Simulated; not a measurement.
# What HF and r²SCAN cost for ZnSiNHF

ZnSiNHF has 5 atoms, and is taken here as neutral and with spin multiplicity 2. A run at the r²SCAN-D4/def2-SVP level (82 basis functions) needed 7.2 s, on 1 thread of an Arm Neoverse V1.

Neighbour distances include: Zn–Si 2.82 Å, Zn–F 1.78 Å, Zn–N 2.04 Å, Si–N 1.58 Å. Single points, computed with an electronic-structure code. Settings: unrestricted. Each one ran with 1 thread of an Arm Neoverse V1.

| Method | Basis | Energy (hartree) | Wall time | Notes |
| --- | --- | --- | --- | --- |
| r²SCAN-D4 | def2-SVP (82 functions) | −2223.41933 | 7.2 s | no search from other starts |
| HF | STO-3G (38 functions) | −2195.34468 | 9.6 s |  |

No cost ratio is given, since the runs differ in settings. ⟨S²⟩ of the unrestricted determinant reaches 2.14, against 0.75 for a pure spin state.

The r²SCAN-D4/def2-SVP run was launched with `dft run input.yaml --threads 1 --pin off --max-ram 2610MiB --events-out events.jsonl --progress --plain --runs-dir runs`.

Each time is the wall time of a single run on a shared host, where other jobs can slow it. The program was a development build of December 2026, and later builds may differ in speed. Unless noted, its times include a search for a lower state from other starts. The results hold for the settings shown, and need not be converged.
